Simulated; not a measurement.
Timings for C2HFGaMg: PBE0, CCSD(T) and more

C2HFGaMg (SMILES F[C]1=[C-][GaH][Mg]1) has 6 atoms, and is taken here with a charge of −1 and with spin multiplicity 1. A run at the CCSD(T)/def2-SVPD level (130 basis functions) took 45 s, on 2 threads of an Arm Neoverse V1. Every run below took under a minute.

Neighbour distances include: Mg–Ga 2.73 Å, Ga–C 1.95 Å, Mg–C 2.18 Å, C–F 1.38 Å. Single points, run with an electronic-structure code. Hardware for each run: 2 threads of an Arm Neoverse V1.

Method   Basis                        Energy (hartree)  Correlation energy (hartree)  HOMO–LUMO gap (eV)  Wall time  Notes
PBE0     def2-TZVPD (212 functions)   −2301.05096       –                             2.65                8.4 s      also forces
MP2      def2-TZVPPD (220 functions)  −2299.58836       −1.01873                      –                   12 s       13 frozen orbitals
CCSD(T)  def2-SVPD (130 functions)    −2298.83214       −0.78689                      –                   45 s       13 frozen orbitals

No ratio to PBE0/def2-TZVPD is drawn for MP2/def2-TZVPPD or CCSD(T)/def2-SVPD, since the runs differ in settings.

The CCSD(T)/def2-SVPD run was launched with:
    dft run input.yaml --threads 2 --pin off --max-ram 4350MiB --events-out events.jsonl --progress --plain --runs-dir runs

Each time is the wall time of a single run on a shared host, where other jobs can slow it. The program was a development build of December 2026, and later builds may differ in speed. Unless noted, its times include a search for a lower state from other starts. Results belong to these settings; their convergence is not shown here.
